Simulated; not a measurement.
How long does r²SCAN take for C7H6N2?

C7H6N2 (SMILES C#Cc1ccn(C=C)n1) has 15 atoms, and is taken here as neutral and with spin multiplicity 1. A run at the r²SCAN-D4/def2-SVP level (156 basis functions) needed 11 s, on 2 threads of an AMD EPYC (Zen 3). Every run below took under a minute.

Neighbour distances: N–N 1.33 Å, C–N 1.32 to 1.38 Å, C–C 1.20 to 1.42 Å, C–H 1.05 to 1.08 Å. Single points, computed with an electronic-structure code. Each one ran with 2 threads of an AMD EPYC (Zen 3).

Method     Basis                     Energy (hartree)  HOMO–LUMO gap (eV)  Wall time  Notes
r²SCAN-D4  def2-SVP (156 functions)  −379.24429        4.01                11 s       no search from other starts
HF         STO-3G (51 functions)     −372.64159        –                   2.1 s

No ratio is drawn from the two times, since the runs differ in settings.

The r²SCAN-D4/def2-SVP run was launched with:
    dft run input.yaml --threads 2 --pin off --max-ram 5220MiB --events-out events.jsonl --progress --plain --runs-dir runs

Times are wall-clock times, each measured once on a shared host, where other jobs can slow it. The times of the program are those of a development build of December 2026. Unless noted, its times include a search for a lower state from other starts. The results hold for the settings shown, and need not be converged.
